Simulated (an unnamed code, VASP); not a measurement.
# What PBE and HSE06 cost for Zn15GaS16

The system is a supercell of composition Zn15GaS16 with a charge of +1 per cell. A run at the HSE06 level (32 atoms, 1×1×1 shifted k mesh) needed 60 min in VASP, with 1 MPI rank on an Intel Xeon Platinum 8259CL (Cascade Lake).

Cell: 32 atoms, edges of 9.429 Å, angles of 109.5°, 20.16 Å³ per atom. Single points with forces and stress, run with VASP 6.6.1. Settings: plane waves to 400 eV with PAW (Ga_d, S, Zn); no spin polarisation.
- PBE (1×1×1 mesh; also fields on a grid): 3.7 min with 1 MPI rank on an Intel Xeon; largest force 0.027 eV/Å
- HSE06 (1×1×1 shifted mesh; PRECFOCK = Fast): 60 min with 1 MPI rank on an Intel Xeon Platinum 8259CL (Cascade Lake); largest force 0.200 eV/Å

No cost ratio is given, since the runs differ in hardware and settings. The time of HSE06 includes a first step with PBE, which took 6.8 min.

The cell is the same as above. Single points with forces, run with the unnamed code. Settings: a 1×1×1 shifted k mesh; no spin polarisation. Each run used 8 threads of an AMD EPYC 9R45 (Zen 5).
- PBE (plane waves to 550 eV with PAW (an earlier set)): gap 3.17 eV, largest force 0.013 eV/Å
- r²SCAN (plane waves to 500 eV with PAW (an earlier set)): gap 3.63 eV, largest force 0.100 eV/Å

Each step of the HSE06 run was launched with `mpirun -np 1 vasp_std > vasp.out`.

Times are wall-clock times, each measured once on a host shared with other jobs, which makes it rough. The unnamed code was a development build of December 2026. Gaps lie between the cell's highest filled and lowest empty level on the k mesh. The 1×1×1 mesh is coarse, and a denser one would cost more. The results hold for the settings shown, and need not be converged.
